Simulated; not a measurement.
# The cost of calculations on HfH4O2Br4

HfH4O2Br4 has 11 atoms, and is taken here as neutral and with spin multiplicity 1. A run at the RPA@PBE/def2-TZVP level (318 basis functions) finished in 33 s, on 4 threads of an Arm Neoverse V1, building on an earlier run. Every run below took under a minute.

Neighbour distances: Hf–Br 2.52 to 2.60 Å, Hf–O 2.33 Å, O–H 0.97 Å. Single points, run with an electronic-structure code. Settings: def2-TZVP (318 functions); no search from other starts; core potential; started from an earlier run. Hardware for each run: 4 threads of an Arm Neoverse V1.

| Method | Energy (hartree) | Correlation energy (hartree) | HOMO–LUMO gap (eV) | Dipole (D) | Wall time | Notes |
| --- | --- | --- | --- | --- | --- | --- |
| LDA | −10482.50494 | – | 3.95 | – | 5.5 s |  |
| PBE-D4 | −10496.25710 | – | 4.02 | 5.69 | 11 s | also forces |
| r²SCAN-D4 | −10497.84176 | – | 4.48 | – | 21 s |  |
| BHLYP-D4 | −10497.74796 | – | 7.98 | – | 29 s |  |
| PBE0-D4 | −10496.58596 | – | 5.99 | – | 27 s |  |
| B2PLYP | −10496.19439 | – | – | – | 37 s | 38 frozen orbitals |
| MP2 | −10491.55325 | −1.89822 | – | – | 25 s | 38 frozen orbitals |
| RPA@PBE | −10492.33976 | −2.80037 | – | – | 33 s | 38 frozen orbitals |

No ratio to PBE-D4 is drawn for the higher levels, since the runs differ in settings.

The RPA@PBE run was launched with `dft run in.yaml --threads 4 --pin off --events-out ev --progress --plain --max-ram 4787MiB`.

Times are wall-clock times, each measured once on a shared host, where other jobs can slow it. The times of the program are those of a development build of December 2026. The results hold for the settings shown, and need not be converged.
